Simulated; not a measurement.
# C3H3NO at 7 levels of theory: results, times and hardware

C3H3NO (SMILES C#CC(N)=O) has 8 atoms, and is taken here as neutral and with spin multiplicity 1. A geometry optimisation at the MP2/def2-TZVPP level (197 basis functions) needed 75 s, on 2 threads of an Arm Neoverse V1. Every run below took under five minutes.

Neighbour distances at the start include: C–O 1.23 Å, C–N 1.37 Å, C–C 1.22 to 1.47 Å, N–H 1.02 Å. Geometry optimisations, computed with an electronic-structure code.

| Method | Basis | Energy (hartree) | Dipole (D) | Wall time | Hardware | Notes |
| --- | --- | --- | --- | --- | --- | --- |
| PBE-D4 | def2-SVP (85 functions) | −245.57616 | 3.71 | 4.2 s | 2 threads, AMD EPYC 9R45 (Zen 5) |  |
| r²SCAN-D4 | def2-TZVPP (197 functions) | −246.00528 | 3.87 | 25 s | 4 threads, Arm Neoverse V2 |  |
| HF | 6-31G* (81 functions) | −244.60136 | 4.18 | 5.5 s | 2 threads, AMD EPYC 9R45 (Zen 5) |  |
| B3LYP-D4 | def2-TZVPP (197 functions) | −246.15187 | 3.91 | 23 s | 4 threads, Arm Neoverse V2 |  |
| PBE0-D4 | def2-TZVPP (197 functions) | −245.85786 | 3.92 | 34 s | 2 threads, Arm Neoverse V1 |  |
| B2PLYP | def2-TZVPP (197 functions) | −245.95323 | – | 67 s | 4 threads, Arm Neoverse V2 | 5 frozen orbitals |

No ratio to PBE-D4/def2-SVP is drawn for the higher levels, since the runs differ in hardware and settings.

Neighbour distances at the start include: C–O 1.21 Å, C–N 1.35 Å, C–C 1.20 to 1.46 Å, N–H 1.00 Å. Geometry optimisation, computed with an electronic-structure code. Settings: def2-TZVPP (197 functions). MP2 (5 frozen orbitals) took 75 s on 2 threads of an Arm Neoverse V1. Result: energy −245.59561 hartree, correlation energy −0.89175 hartree.

The MP2/def2-TZVPP run was launched with `dft run input.yaml --threads 2 --pin off --max-ram 5120MiB --backend cpu --events-out ev --progress --plain --runs-dir out`.

Times are wall-clock times, each measured once on a host shared with other jobs, which makes it rough. The program was a development build of December 2026, and later builds may differ in speed. Unless noted, its times include a search for a lower state from other starts. The results hold for the settings shown, and need not be converged.
